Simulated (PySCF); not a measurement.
# CH7Si: results and run times by method

CH7Si has 9 atoms, and is taken here as neutral and with spin multiplicity 2. A run at the CCSD(T)/def2-TZVPP level (171 basis functions) took 8.8 min in PySCF, on 2 threads of an Intel Xeon 6975P-C (Granite Rapids).

Neighbour distances: Si–H 1.49 to 1.60 Å, C–H 1.08 Å. No bond of normal length joins SiH4 and CH3, which come within 1.63 Å. The geometry comes from a search for a transition state. Single points, run with PySCF 2.14.0. Settings: def2-TZVPP (171 functions); unrestricted; density fitting. Each run used 2 threads of an Intel Xeon 6975P-C (Granite Rapids).

| Method | Energy (hartree) | Correlation energy (hartree) | Dipole (D) | Wall time | Notes |
| --- | --- | --- | --- | --- | --- |
| PBE-D4 | −331.51155 | – | 0.51 | 9.6 s |  |
| SVWN5 | −330.12701 | – | 0.42 | 7.8 s |  |
| r²SCAN-D4 | −331.67567 | – | 0.59 | 19 s |  |
| B3LYP-D4 | −331.77196 | – | 0.51 | 13 s |  |
| PBE0-D4 | −331.55149 | – | 0.55 | 98 s |  |
| ωB97M-V | −331.65274 | – | 0.52 | 47 s |  |
| B2PLYP | −331.55832 | – | – | 74 s | 6 frozen orbitals |
| MP2 | −331.12201 | −0.31609 | – | 14 s | 6 frozen orbitals |
| CCSD(T) | −331.18300 | −0.37708 | – | 8.8 min | 6 frozen orbitals |

At the same numerical settings on the same kind of machine, B2PLYP took about 7.7 times as long as PBE-D4, MP2 about 1.5 times and CCSD(T) about 55 times. MP2 gives 84 % of the correlation energy of CCSD(T).

The CCSD(T) run was launched with `python input.py`.

Each time is the wall time of a single run on a host shared with other jobs, which makes it rough. The results hold for the settings shown, and need not be converged.
